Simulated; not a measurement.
# The cost of calculations on ScTlS2

The system is a crystal of composition ScTlS2. A run at the r²SCAN level (8 atoms, 8×6×4 k mesh) finished in 38 s, on 2 threads of an Arm Neoverse V2. Every run below took under a minute.

Cell: 8 atoms, space group Pmmn, edges of 3.735, 5.483 and 9.219 Å, angles of 90°, 23.60 Å³ per atom. Single points with forces, stress and bands on a path, run with an electronic-structure code. Settings: an 8×6×4 k mesh; no spin polarisation. Each one ran with 2 threads of an Arm Neoverse V2.

| Method | Basis | Gap (eV) | Pressure (GPa) | Largest force (eV/Å) | Wall time |
| --- | --- | --- | --- | --- | --- |
| PBE | PAW, 420 eV | 1.03 | 0.7 | 0.053 | 18 s |
| r²SCAN | PAW, 500 eV | 1.30 | 0.0 | 0.006 | 38 s |

No ratio is drawn from the two times, since the runs differ in settings.

The r²SCAN run was launched with `dft run input.yaml --threads 2 --pin off --max-ram 3686MiB --backend cpu --events-out ev --progress --plain --runs-dir out`.

Each time is the wall time of a single run on a host shared with other jobs, which makes it rough. The times of the program are those of a development build of December 2026. Gaps are read on the k mesh, which can miss the band edges. The results hold for the settings shown, and need not be converged.
